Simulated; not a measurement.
CH2BO at 6 levels of theory: results, times and hardware

CH2BO has 5 atoms, and is taken here as neutral and with spin multiplicity 2. A run at the CCSD(T)/def2-TZVPP level (121 basis functions) took 27 s, on 2 threads of an Arm Neoverse V2. Every run below took under a minute.

Neighbour distances: C–O 1.33 Å, B–C 1.52 Å, O–H 0.97 Å, C–H 1.09 Å. Single points, computed with an electronic-structure code. Settings: def2-TZVPP (121 functions); unrestricted. Each run used 2 threads of an Arm Neoverse V2.

Method     Energy (hartree)  Correlation energy (hartree)  Wall time  Notes
PBE-D4     −139.09056        –                             8.5 s
r²SCAN-D4  −139.18440        –                             16 s
B3LYP-D4   −139.27208        –                             6.5 s
PBE0-D4    −139.09712        –                             8.0 s
ωB97M-V    −139.21244        –                             15 s
CCSD(T)    −138.97720        −0.48874                      27 s       3 frozen orbitals

No ratio to PBE-D4 is drawn for the higher levels, because of different settings or searches for a lower state. ⟨S²⟩ of the unrestricted determinant reaches 1.25, against 0.75 for a pure spin state. The T1 diagnostic reaches 0.074, so coupled cluster is less dependable here than usual.

The CCSD(T) run was launched with:
    dft run in.yaml --threads 2 --pin off --events-out ev --progress --plain --max-ram 4352MiB

Each time is the wall time of a single run on a host shared with other jobs, which makes it rough. The program was a development build of December 2026, and later builds may differ in speed. Unless noted, its times include a search for a lower state from other starts. Results belong to these settings; their convergence is not shown here.
